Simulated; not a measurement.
# How long does revPBE0 take for C2H2BrIO?

C2H2BrIO has 7 atoms, and is taken here with a charge of −1 and with spin multiplicity 2. A run at the revPBE0-D4/def2-TZVPP level (219 basis functions) finished in 8.0 s, on 4 threads of an Intel Xeon Platinum 8259CL (Cascade Lake). Every run below took under ten seconds.

Neighbour distances include: C–I 2.12 Å, C–Br 1.92 Å, C–O 1.37 to 1.44 Å, C–C 1.45 Å. Single points, computed with an electronic-structure code. Settings: def2-TZVPP (219 functions); core potential. Each run used 4 threads of an Intel Xeon Platinum 8259CL (Cascade Lake).

| Method | Energy (hartree) | Wall time | Notes |
| --- | --- | --- | --- |
| BLYP-D4 | −3024.45616 | 3.9 s | unrestricted |
| revPBE0-D4 | −3024.33831 | 8.0 s | restricted open-shell |

No ratio is drawn from the two times, since the runs differ in settings.

The revPBE0-D4 run was launched with `dft run in.yaml --threads 4 --pin off --events-out ev --progress --plain --max-ram 10444MiB`.

Times are wall-clock times, each measured once on a shared host, where other jobs can slow it. The program was a development build of December 2026, and later builds may differ in speed. Unless noted, its times include a search for a lower state from other starts. Results belong to these settings; their convergence is not shown here.
